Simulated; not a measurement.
What PBE and CCSD(T) cost for P2F

P2F has 3 atoms, and is taken here with a charge of +1 and with spin multiplicity 5, which need not be its ground state. A run at the CCSD(T)/def2-QZVPP level (197 basis functions) finished in 45 s, on 4 threads of an Arm Neoverse V1.

Neighbour distances: P–P 2.28 Å, P–F 1.61 Å. Single points, run with an electronic-structure code. Settings: unrestricted.

Method    Basis                       Energy (hartree)  Correlation energy (hartree)  Wall time  Hardware                                            Notes
LDA       cc-pVDZ (50 functions)      −778.93829        –                             2.8 s      1 thread, Intel Xeon at 2.5 GHz
PBE       cc-pVDZ (50 functions)      −781.70520        –                             3.2 s      1 thread, Intel Xeon at 2.5 GHz
r²SCAN    def2-QZVPP (197 functions)  −782.11313        –                             14 s       1 thread, Arm Neoverse V1
HF        cc-pVDZ (50 functions)      −780.55297        –                             2.2 s      1 thread, Intel Xeon at 2.5 GHz
B3LYP     cc-pVDZ (50 functions)      −782.13853        –                             7.5 s      1 thread, Intel Xeon at 2.5 GHz
PBE0      def2-QZVPP (197 functions)  −781.84991        –                             9.0 s      1 thread, Arm Neoverse V1
r²SCAN0   cc-pVDZ (50 functions)      −781.99251        –                             9.0 s      1 thread, Intel Xeon at 2.5 GHz
B2PLYP    cc-pVDZ (50 functions)      −781.78017        –                             8.5 s      1 thread, Intel Xeon at 2.5 GHz                     11 frozen orbitals
MP2       6-31G (35 functions)        −782.15399        −0.18104                      2.4 s      1 thread, Intel Xeon at 2.5 GHz                     11 frozen orbitals; scalar-relativistic
RPA@PBE   cc-pVDZ (50 functions)      −781.08434        −0.56917                      6.0 s      1 thread, Intel Xeon at 2.5 GHz                     11 frozen orbitals
CCSD(T)   cc-pVDZ (50 functions)      −780.93184        −0.37887                      19 s       1 thread, Intel Xeon at 2.5 GHz                     11 frozen orbitals; also forces
CCSD(T)   def2-TZVPP (115 functions)  −781.10984        −0.48859                      12 s       1 × NVIDIA H100 + 2 threads, AMD EPYC 7R13 (Zen 3)  11 frozen orbitals
CCSD(T)   def2-QZVPP (197 functions)  −781.17185        −0.52604                      45 s       4 threads, Arm Neoverse V1                          11 frozen orbitals
CCSDT(Q)  cc-pVDZ (50 functions)      −780.93427        −0.38130                      2.3 min    1 thread, Intel Xeon at 2.5 GHz                     11 frozen orbitals

No ratio to PBE/cc-pVDZ is drawn for the higher levels, because of different hardware or settings or searches for a lower state. CCSDT(Q)/cc-pVDZ lies 2.43 millihartree below CCSD(T)/cc-pVDZ. A busy host probably lengthened several of these runs.

The CCSD(T)/def2-QZVPP run was launched with:
    dft run in.yaml --threads 4 --pin off --events-out ev --progress --plain --max-ram 9574MiB

Each time is the wall time of a single run on a shared host, where other jobs can slow it. Other jobs may have used the GPU too. The program was a development build of December 2026, and later builds may differ in speed. Unless noted, its times include a search for a lower state from other starts. The results hold for the settings shown, and need not be converged.
